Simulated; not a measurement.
# What BLYP and B2GP-PLYP cost for CH5ClGeSi

CH5ClGeSi (SMILES [Cl][GeH]1[CH2][SiH2]1) has 9 atoms, and is taken here as neutral and with spin multiplicity 3, which need not be its ground state. A run at the B2GP-PLYP/STO-3G level (46 basis functions) finished in 1.1 s, on 4 threads of an Arm Neoverse V1. Every run below took under a minute.

Neighbour distances include: Ge–Cl 2.15 Å, Ge–Si 2.30 Å, Ge–C 1.99 Å, Si–C 1.89 Å. Single points, run with an electronic-structure code. Settings: unrestricted. Hardware for each run: 4 threads of an Arm Neoverse V1.
- BLYP (def2-mTZVP, 114 functions; scalar-relativistic; also forces): 3.8 s; energy −2886.68424 hartree, dipole 2.08 D
- ωB97X-V (cc-pVDZ, 102 functions; also forces): 15 s; energy −2867.30972 hartree, dipole 2.67 D
- B2GP-PLYP (STO-3G, 46 functions; 20 frozen orbitals): 1.1 s; energy −2833.92750 hartree

No ratio to BLYP/def2-mTZVP is drawn for ωB97X-V/cc-pVDZ or B2GP-PLYP/STO-3G, since the runs differ in settings.

The B2GP-PLYP/STO-3G run was launched with `dft run in.yaml --threads 4 --pin off --events-out ev --progress --plain --max-ram 10444MiB`.

Times are wall-clock times, each measured once on a host shared with other jobs, which makes it rough. The program was a development build of December 2026, and later builds may differ in speed. Unless noted, its times include a search for a lower state from other starts. Results belong to these settings; their convergence is not shown here.
